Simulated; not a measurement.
# Timings for C2H5AlBr2: r²SCAN, CCSD(T) and more

C2H5AlBr2 (SMILES [CH3][Al-]1([Br])[CH2][Br+]1) has 10 atoms, and is taken here as neutral and with spin multiplicity 1. A run at the CCSD(T)/def2-SVP level (135 basis functions) needed 30 s, on 2 threads of an Intel Xeon Platinum 8259CL (Cascade Lake). Every run below took under a minute.

Neighbour distances: Al–Br 2.27 to 2.67 Å, C–Br 2.04 Å, Al–C 1.94 to 1.96 Å, C–H 1.10 Å. Single points, run with an electronic-structure code. Hardware for each run: 2 threads of an Intel Xeon Platinum 8259CL (Cascade Lake).

| Method | Basis | Energy (hartree) | Correlation energy (hartree) | Wall time | Notes |
| --- | --- | --- | --- | --- | --- |
| MP2 | def2-TZVPP (270 functions) | −5466.50398 | −0.97680 | 14 s | 25 frozen orbitals |
| CCSD(T) | def2-SVP (135 functions) | −5465.58724 | −0.86495 | 30 s | 25 frozen orbitals |

No cost ratio is given, since the runs differ in settings.

Another geometry was used too. Neighbour distances: Al–Br 2.28 to 2.88 Å, C–Br 1.99 Å, Al–C 1.98 to 2.01 Å, C–H 1.09 to 1.10 Å. Single point, run with an electronic-structure code. Settings: def2-SVP (135 functions); no search from other starts. r²SCAN-D4 took 3.6 s on 2 threads of an Intel Xeon Platinum 8259CL (Cascade Lake). Result: energy −5469.18930 hartree, HOMO–LUMO gap 4.91 eV.

The CCSD(T)/def2-SVP run was launched with `dft run input.yaml --threads 2 --pin off --max-ram 5220MiB --events-out events.jsonl --progress --plain --runs-dir runs`.

Times are wall-clock times, each measured once on a shared host, where other jobs can slow it. The times of the program are those of a development build of December 2026. Unless noted, its times include a search for a lower state from other starts. The results hold for the settings shown, and need not be converged.
